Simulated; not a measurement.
# AlAsH6O at 12 levels of theory: results, times and hardware

AlAsH6O has 9 atoms, and is taken here as neutral and with spin multiplicity 1. A run at the CCSD(T)/def2-TZVPP level (205 basis functions) finished in 57 s, on 4 threads of an Arm Neoverse V2. Every run below took under a minute.

Neighbour distances include: Al–As 2.62 Å, Al–O 1.83 Å, As–H 1.51 to 1.84 Å, Al–H 1.58 Å. The geometry comes from a search for a transition state. Single points, run with an electronic-structure code. Each run used 4 threads of an Arm Neoverse V2.

| Method | Basis | Energy (hartree) | Correlation energy (hartree) | HOMO–LUMO gap (eV) | Wall time | Notes |
| --- | --- | --- | --- | --- | --- | --- |
| BLYP-D4 | def2-TZVPP (205 functions) | −2557.21117 | – | – | 1.6 s |  |
| PBE-D4 | def2-TZVPP (205 functions) | −2556.61517 | – | – | 1.5 s |  |
| B97M-V | def2-TZVPP (205 functions) | −2556.67963 | – | – | 6.5 s |  |
| r²SCAN-D4 | def2-TZVPP (205 functions) | −2557.10041 | – | – | 3.2 s |  |
| HF | STO-3G (38 functions) | −2525.57290 | – | – | 0.15 s |  |
| B3LYP-D4 | def2-TZVPP (205 functions) | −2557.25408 | – | – | 2.0 s |  |
| PBE0-D4 | def2-TZVPP (205 functions) | −2556.70323 | – | 6.25 | 2.3 s |  |
| ωB97M-V | def2-TZVPP (205 functions) | −2556.98198 | – | – | 7.0 s |  |
| PBE-QIDH | def2-TZVPP (205 functions) | −2556.27738 | – | – | 3.8 s | 15 frozen orbitals |
| MP2 | def2-QZVPP (396 functions) | −2555.50357 | −0.95996 | – | 14 s | 15 frozen orbitals |
| RPA@PBE | def2-TZVPP (205 functions) | −2555.49423 | −1.05982 | – | 3.3 s | 15 frozen orbitals |
| CCSD(T) | def2-TZVPP (205 functions) | −2555.18732 | −0.70024 | – | 57 s | 15 frozen orbitals |

On like hardware and at like settings, PBE-QIDH/def2-TZVPP took about 2.5 times as long as PBE-D4/def2-TZVPP, RPA@PBE/def2-TZVPP about 2.2 times and CCSD(T)/def2-TZVPP about 38 times. No ratio to PBE-D4/def2-TZVPP is drawn for MP2/def2-QZVPP, since the runs differ in settings.

The CCSD(T)/def2-TZVPP run was launched with `dft run in.yaml --threads 4 --pin off --events-out ev --progress --plain --max-ram 9574MiB`.

Times are wall-clock times, each measured once on a shared host, where other jobs can slow it. The program was a development build of December 2026, and later builds may differ in speed. Unless noted, its times include a search for a lower state from other starts. The results hold for the settings shown, and need not be converged.
